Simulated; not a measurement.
# The cost of calculations on Mg24SbF47

The system is a supercell of composition Mg24SbF47. A run at the HSE06 level (72 atoms, 1×1×1 shifted k mesh) needed 14 s, on one NVIDIA GB200 GPU and 8 threads of an Arm Neoverse V2. Every run below took under a minute.

Cell: 72 atoms, edges of 9.277, 9.277 and 9.187 Å, angles of 90°, 10.98 Å³ per atom. Single point with forces, populations and analysis of states, computed with an electronic-structure code. Settings: plane waves to 420 eV with PAW; a 1×1×1 shifted k mesh; no spin polarisation; symmetry off. HSE06 took 14 s on one NVIDIA GB200 GPU and 8 threads of an Arm Neoverse V2. Result: gap 1.89 eV, largest force 0.151 eV/Å.

Starting cell: 72 atoms, edges of 9.277, 9.277 and 9.187 Å, angles of 90°, 10.98 Å³ per atom. Its atoms' positions may differ from those above. Relaxation of the atoms, run with an electronic-structure code. Further output: populations. Settings: plane waves to 420 eV with PAW; a 1×1×1 shifted k mesh; no spin polarisation; symmetry off. PBEsol took 19 s on one NVIDIA GB200 GPU and 8 threads of an Arm Neoverse V2. Result: gap 0.78 eV.

The HSE06 run was launched with `dft run in.yaml --threads 8 --pin off --max-ram 118750MiB --runs-dir r --events-out ev --progress --plain --backend cuda --devices 0, --max-vram 170GiB`.

Each time is the wall time of a single run on a shared host, where other jobs can slow it. Other jobs may have used the GPU too. The times of the program are those of a development build of December 2026. Gaps lie between the cell's highest filled and lowest empty level on the k mesh. The results hold for the settings shown, and need not be converged.
